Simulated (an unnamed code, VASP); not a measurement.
MgAu2Se2 at 2 levels of theory: results, times and hardware

The system is a crystal of composition MgAu2Se2. A relaxation of cell and atoms at the r²SCAN+rVV10 level (10 atoms, 6×6×2 k mesh) took 65 s in the unnamed code, on 4 threads of an Arm Neoverse V2.

Starting cell: 10 atoms, space group P6_3/mmc, edges of 4.341, 4.341 and 13.602 Å, angles of 90°, 90° and 120°, 22.19 Å³ per atom. Relaxation of cell and atoms, computed with the unnamed code. Further output: fields on a grid. Settings: plane waves to 500 eV with PAW; a 6×6×2 k mesh; no spin polarisation. r²SCAN+rVV10 took 65 s on 4 threads of an Arm Neoverse V2. Result: relaxed volume 22.41 Å³/atom, gap 0.03 eV.

The cell is the same as at the start above. Single point with forces and stress, run with VASP 6.6.1. Settings: plane waves to 600 eV with PAW (Au, Mg, Se); a 6×6×2 k mesh; no spin polarisation; PBEsol. Result: no gap, pressure 0.0 GPa.

The r²SCAN+rVV10 run was launched with:
    dft run input.yaml --threads 4 --pin off --max-ram 4608MiB --backend cpu --events-out ev --progress --plain --runs-dir out

Each time is the wall time of a single run on a host shared with other jobs, which makes it rough. The unnamed code was a development build of December 2026, and later builds may differ in speed. Gaps are read on the k mesh, which can miss the band edges. Results belong to these settings; their convergence is not shown here.
